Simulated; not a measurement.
# Timings for ReP2H13: PBE, PBE0 and more

ReP2H13 has 16 atoms, and is taken here as neutral and with spin multiplicity 3, which need not be its ground state. A run at the PBE0-D4/def2-TZVP level (192 basis functions) took 18 s, on 4 threads of an Arm Neoverse V1. Every run below took under a minute.

Neighbour distances: Re–P 2.44 Å, Re–H 1.64 to 1.70 Å, P–H 1.42 Å. Single points, run with an electronic-structure code. Settings: def2-TZVP (192 functions); unrestricted; no search from other starts; core potential. Each one ran with 4 threads of an Arm Neoverse V1.
- PBE-D4 (started from an earlier run): 6.0 s; energy −768.33821 hartree
- r²SCAN-D4 (started from an earlier run): 11 s; energy −768.60119 hartree
- PBE0-D4: 18 s; energy −768.33846 hartree

No ratio to PBE-D4 is drawn for r²SCAN-D4 or PBE0-D4, because of different settings or a start from an earlier run.

The PBE0-D4 run was launched with `dft run in.yaml --threads 4 --pin off --events-out ev --progress --plain --max-ram 3916MiB`.

Each time is the wall time of a single run on a host shared with other jobs, which makes it rough. The program was a development build of December 2026, and later builds may differ in speed. Results belong to these settings; their convergence is not shown here.
